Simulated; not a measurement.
# Timings for CH3LiTe: PBE, CCSD(T) and more

CH3LiTe has 6 atoms, and is taken here as neutral and with spin multiplicity 1. A run at the CCSD(T)/def2-TZVPP level (142 basis functions) needed 25 s, on 2 threads of an Arm Neoverse V2. Every run below took under a minute.

Neighbour distances: C–Te 2.19 Å, Li–Te 2.42 Å, Li–C 2.52 Å, C–H 1.09 to 1.10 Å. Single points, run with an electronic-structure code. Settings: def2-TZVPP (142 functions); core potential. Each one ran with 2 threads of an Arm Neoverse V2.

| Method | Energy (hartree) | Correlation energy (hartree) | HOMO–LUMO gap (eV) | Wall time | Notes |
| --- | --- | --- | --- | --- | --- |
| PBE-D4 | −315.41080 | – | – | 1.5 s |  |
| r²SCAN-D4 | −315.57179 | – | – | 2.8 s |  |
| B3LYP-D4 | −315.60539 | – | – | 1.8 s |  |
| PBE0-D4 | −315.44150 | – | 3.54 | 1.8 s |  |
| ωB97M-V | −315.43382 | – | – | 7.5 s |  |
| CCSD(T) | −314.81073 | −0.70281 | – | 25 s | 5 frozen orbitals |

With matching settings and hardware, r²SCAN-D4 took about 1.9 times as long as PBE-D4, ωB97M-V about 5.0 times and CCSD(T) about 17 times.

The CCSD(T) run was launched with `dft run in.yaml --threads 2 --pin off --events-out ev --progress --plain --max-ram 4352MiB`.

Times are wall-clock times, each measured once on a host shared with other jobs, which makes it rough. The program was a development build of December 2026, and later builds may differ in speed. Unless noted, its times include a search for a lower state from other starts. The results hold for the settings shown, and need not be converged.
